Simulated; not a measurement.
# What PBE and PBE0 cost for SrBr2

The system is a crystal of composition SrBr2. A run at the PBE0 level (12 atoms, 2×6×4 k mesh) took 9.0 min, on 4 threads of an Intel Xeon Platinum 8259CL (Cascade Lake).

Starting cell: 12 atoms, space group Pnma, edges of 11.420, 4.300 and 9.200 Å, angles of 90°, 37.65 Å³ per atom. Relaxations of the atoms, run with an electronic-structure code. Further output: populations and field gradients. Settings: a 3×7×3 k mesh; no spin polarisation. Hardware for each run: 1 thread of an Arm Neoverse N1.
- PBE (plane waves to 420 eV with PAW): 3.8 min; gap 3.76 eV
- r²SCAN (plane waves to 500 eV with PAW): 12 min; gap 4.33 eV

No cost ratio is given, since the runs differ in settings.

Another cell: 12 atoms, space group Pnma, edges of 11.388, 4.743 and 7.814 Å, angles of 90°, 35.17 Å³ per atom. Single point with forces, stress, DOS, Bader charges, populations and fields on a grid, computed with an electronic-structure code. Settings: plane waves to 420 eV with PAW (an earlier set); a 2×6×4 k mesh; no spin polarisation. PBE0 took 9.0 min on 4 threads of an Intel Xeon Platinum 8259CL (Cascade Lake). Result: gap 6.33 eV, pressure 0.1 GPa, largest force 0.048 eV/Å.

The PBE0 run was launched with `dft run input.yaml --threads 4 --pin off --max-ram 10240MiB --backend cpu --events-out ev --progress --plain --runs-dir out`.

Each time is the wall time of a single run on a shared host, where other jobs can slow it. The times of the program are those of a development build of December 2026. Gaps are read on the k mesh, which can miss the band edges. Results belong to these settings; their convergence is not shown here.
